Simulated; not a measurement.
# Timings for Ir2O5: PBE, RPA@PBE and more

Ir2O5 has 7 atoms, and is taken here with a charge of −1 and with spin multiplicity 2. A run at the RPA@PBE/def2-TZVPD level (286 basis functions) finished in 26 s, on 4 threads of an Arm Neoverse V1, building on an earlier run. Every run below took under a minute.

Neighbour distances: Ir–Ir 2.46 Å, Ir–O 1.87 to 1.96 Å, O–O 1.40 Å. Single points, computed with an electronic-structure code. Settings: def2-TZVPD (286 functions); unrestricted; no search from other starts; core potential; started from an earlier run. Each one ran with 4 threads of an Arm Neoverse V1.

| Method | Energy (hartree) | Correlation energy (hartree) | Wall time | Notes |
| --- | --- | --- | --- | --- |
| LDA | −582.10323 | – | 4.9 s |  |
| PBE-D4 | −584.73637 | – | 12 s | also forces |
| r²SCAN-D4 | −584.89415 | – | 24 s |  |
| LC-ωPBE | −584.68936 | – | 38 s |  |
| PBE0-D4 | −584.51350 | – | 34 s |  |
| r²SCANh-D4 | −584.78269 | – | 35 s |  |
| MP2 | −583.33756 | −2.15222 | 49 s | 5 frozen orbitals |
| RPA@PBE | −584.11691 | −3.16340 | 26 s | 5 frozen orbitals |

No ratio to PBE-D4 is drawn for the higher levels, since the runs differ in settings. ⟨S²⟩ of the unrestricted determinant reaches 1.85, against 0.75 for a pure spin state.

The RPA@PBE run was launched with `dft run in.yaml --threads 4 --pin off --events-out ev --progress --plain --max-ram 4787MiB`.

Times are wall-clock times, each measured once on a shared host, where other jobs can slow it. The times of the program are those of a development build of December 2026. Results belong to these settings; their convergence is not shown here.
